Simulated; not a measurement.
# Timings for CH2ClGeSi: r²SCAN and PBE0

CH2ClGeSi (SMILES Cl[SiH+][CH]=[Ge]) has 6 atoms, and is taken here with a charge of +1 and with spin multiplicity 3, which need not be its ground state. A run at the PBE0/def2-TZVPD level (198 basis functions) took 35 s, on 2 threads of an Arm Neoverse V2.

Neighbour distances include: Ge–C 1.85 Å, Si–Cl 2.01 Å, Si–C 1.75 Å, Si–H 1.47 Å. Single point, run with an electronic-structure code. Settings: def2-TZVPD (198 functions); unrestricted. PBE0 took 35 s on 2 threads of an Arm Neoverse V2. Result: energy −2865.08603 hartree.

Another geometry was used too. Neighbour distances include: Ge–C 1.87 Å, Si–Cl 1.95 Å, Si–C 1.82 Å, Si–H 1.45 Å. Single point, run with an electronic-structure code. Settings: def2-SVP (92 functions); unrestricted; no search from other starts. r²SCAN-D4 took 8.4 s on 2 threads of an Arm Neoverse V2. Result: energy −2865.02392 hartree.

The PBE0/def2-TZVPD run was launched with `dft run input.yaml --threads 2 --pin off --max-ram 4350MiB --events-out events.jsonl --progress --plain --runs-dir runs`.

Times are wall-clock times, each measured once on a shared host, where other jobs can slow it. The times of the program are those of a development build of December 2026. Unless noted, its times include a search for a lower state from other starts. The results hold for the settings shown, and need not be converged.
